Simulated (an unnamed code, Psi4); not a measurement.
# C2H4B: results and run times by method

C2H4B (SMILES [BH3-]C#C) has 7 atoms, and is taken here with a charge of −1 and with spin multiplicity 3, which need not be its ground state. A run at the MP3/def2-TZVP level (117 basis functions) needed 44 s in Psi4, on 1 thread of an Intel Xeon 6975P-C (Granite Rapids).

Neighbour distances: C–C 1.21 Å, B–C 1.57 Å, C–H 1.06 Å, B–H 1.23 Å. Single points, computed with Psi4 1.11. Settings: def2-TZVP (117 functions); unrestricted. Hardware for each run: 1 thread of an Intel Xeon 6975P-C (Granite Rapids).

| Method | Energy (hartree) | Correlation energy (hartree) | Wall time | Notes |
| --- | --- | --- | --- | --- |
| DSD-PBEP86 | −103.03632 | – | 1.7 min | 3 frozen orbitals; density fitting for correlation |
| MP3 | −102.97061 | −0.42437 | 44 s | 3 frozen orbitals |

No cost ratio is given, since the runs differ in settings. The highest filled level lies above zero in at least one run, where the extra charge is then held only by the finite basis.

Another geometry was used too. Neighbour distances: C–C 1.23 Å, B–C 1.58 Å, C–H 1.07 Å, B–H 1.24 Å. Single point, computed with the unnamed code. Settings: def2-TZVPD (147 functions); unrestricted. PBE0 result: energy −103.15327 hartree.

The MP3/def2-TZVP run was launched with `psi4 -i input.dat -o output.dat -n 1`.

Each time is the wall time of a single run on a shared host, where other jobs can slow it. The unnamed code was a development build of December 2026. The results hold for the settings shown, and need not be converged.
